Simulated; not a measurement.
# What r²SCAN and CCSD(T) cost for C2H2LiO

C2H2LiO (SMILES [Li][O][C+]=C) has 6 atoms, and is taken here with a charge of +1 and with spin multiplicity 1. A run at the CCSD(T)/def2-TZVPP level (140 basis functions) took 26 s, on 2 threads of an Intel Xeon at 2.5 GHz (Skylake/Cascade Lake).

Neighbour distances: C–O 1.18 Å, C–C 1.29 Å, Li–O 1.80 Å, C–H 1.08 Å. Single points, computed with an electronic-structure code. Each run used 2 threads of an Intel Xeon at 2.5 GHz (Skylake/Cascade Lake).

| Method | Basis | Energy (hartree) | Correlation energy (hartree) | HOMO–LUMO gap (eV) | Wall time | Notes |
| --- | --- | --- | --- | --- | --- | --- |
| PBE0 | def2-TZVPD (149 functions) | −159.79708 | – | 5.92 | 6.0 s | also forces |
| CCSD(T) | def2-TZVPP (140 functions) | −159.67609 | −0.60097 | – | 26 s | 3 frozen orbitals |

No cost ratio is given, since the runs differ in settings.

Another geometry was used too. Neighbour distances: C–O 1.19 Å, C–C 1.27 Å, Li–O 1.73 Å, C–H 1.08 Å. Single point, run with an electronic-structure code. Settings: def2-SVP (61 functions); no search from other starts. r²SCAN-D4 took 2.0 s on 2 threads of an Intel Xeon at 2.5 GHz (Skylake/Cascade Lake). Result: energy −159.72365 hartree.

The CCSD(T)/def2-TZVPP run was launched with `dft run input.yaml --threads 2 --pin off --max-ram 4350MiB --events-out events.jsonl --progress --plain --runs-dir runs`.

Each time is the wall time of a single run on a shared host, where other jobs can slow it. The program was a development build of December 2026, and later builds may differ in speed. Unless noted, its times include a search for a lower state from other starts. Results belong to these settings; their convergence is not shown here.
